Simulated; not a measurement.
# CH7MoN3O: results and run times by method

CH7MoN3O has 13 atoms, and is taken here with a charge of +1 and with spin multiplicity 2. A run at the revPBE0/def2-mTZVP level (154 basis functions) finished in 13 s, on 4 threads of an Arm Neoverse V2. Every run below took under five minutes.

Neighbour distances include: Mo–O 1.88 Å, Mo–N 1.73 to 1.94 Å, C–O 1.40 Å, N–H 1.01 Å. Single point with forces, run with an electronic-structure code. Settings: def2-mTZVP (154 functions); unrestricted; core potential. revPBE0 took 13 s on 4 threads of an Arm Neoverse V2. Result: energy −349.69936 hartree.

Another geometry was used too. Neighbour distances include: Mo–O 2.04 Å, Mo–N 1.76 to 1.84 Å, Mo–C 2.74 Å, C–O 1.41 Å. No bond of normal length joins CH6MoN3O and H, which come within 1.30 Å. The geometry need not be a minimum. Single point, computed with an electronic-structure code. Settings: def2-TZVP (237 functions); unrestricted; core potential. wPBEh took 72 s on 4 threads of an Arm Neoverse V2. Result: energy −349.30568 hartree.

The revPBE0/def2-mTZVP run was launched with `dft run in.yaml --threads 4 --pin off --events-out ev --progress --plain --max-ram 11315MiB`.

Each time is the wall time of a single run on a host shared with other jobs, which makes it rough. The times of the program are those of a development build of December 2026. Unless noted, its times include a search for a lower state from other starts. The results hold for the settings shown, and need not be converged.
